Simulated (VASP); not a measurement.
# How long does r²SCAN take for Co4?

The system is a slab of composition Co4. A run at the r²SCAN+rVV10 level (4 atoms, 18×18×1 k mesh) needed 53 min in VASP, with 1 MPI rank on an Intel Xeon.

Starting cell: 4 atoms, edges of 2.458, 2.458 and 22.798 Å, angles of 90°, 90° and 120°. Relaxation of the atoms, run with VASP 6.6.1. Further output: populations. Settings: plane waves to 520 eV with PAW (Co); a 15×15×1 k mesh; spin-polarised. PBEsol-D3(BJ) took 20 min with 1 MPI rank on an Intel Xeon. Result: no gap, net moment 6.71 μB.

Another structure of this composition: 4 atoms, edges of 2.516, 2.516 and 27.599 Å, angles of 90°, 90° and 120°. Single point with forces, stress, populations and fields on a grid, run with VASP 6.6.1. Settings: plane waves to 580 eV with PAW (Co); an 18×18×1 k mesh; spin-polarised. r²SCAN+rVV10 took 53 min with 1 MPI rank on an Intel Xeon. Result: no gap, largest force 0.199 eV/Å, net moment 7.11 μB.

The time of r²SCAN+rVV10 includes a first step with PBE, which took 15 min.

Each step of the r²SCAN+rVV10 run was launched with `mpirun -np 1 vasp_std > vasp.out`.

Times are wall-clock times, each measured once on a host shared with other jobs, which makes it rough. Results belong to these settings; their convergence is not shown here.
